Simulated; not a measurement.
# Si12CO22: results and run times by method

The system is a supercell of composition Si12CO22 with a charge of −1 per cell. A run at the HSE06 level (35 atoms, 1×1×1 shifted k mesh) took 62 s, on 8 threads of an Arm Neoverse V2, building on an earlier run.

Cell: 35 atoms, edges of 7.454, 7.454 and 10.042 Å, angles of 70.3°, 70.3° and 71.4°, 13.75 Å³ per atom. Single points with forces, run with an electronic-structure code. Settings: a 1×1×1 shifted k mesh; spin-polarised; total moment held. Hardware for each run: 8 threads of an Arm Neoverse V2.
- PBE (plane waves to 550 eV with PAW (an earlier set)): 7.3 s; gap 0.87 eV, largest force 0.024 eV/Å, net moment 1.00 μB
- r²SCAN (plane waves to 500 eV with PAW (an earlier set)): 13 s; gap 1.47 eV, largest force 0.410 eV/Å, net moment 1.00 μB
- HSE06 (plane waves to 420 eV with PAW (an earlier set); started from an earlier run; also populations, field gradients and analysis of states): 62 s; gap 2.31 eV, largest force 0.514 eV/Å, net moment 1.00 μB

No ratio to PBE is drawn for r²SCAN or HSE06, since the runs differ in settings.

The HSE06 run was launched with `dft run input.yaml --threads 8 --pin off --max-ram 19783MiB --backend cpu --events-out ev --progress --plain --runs-dir out`.

Times are wall-clock times, each measured once on a shared host, where other jobs can slow it. The program was a development build of December 2026, and later builds may differ in speed. With spin, its times can include a search for a lower state. Gaps lie between the cell's highest filled and lowest empty level on the k mesh. The 1×1×1 mesh is coarse, and a denser one would cost more. The results hold for the settings shown, and need not be converged.
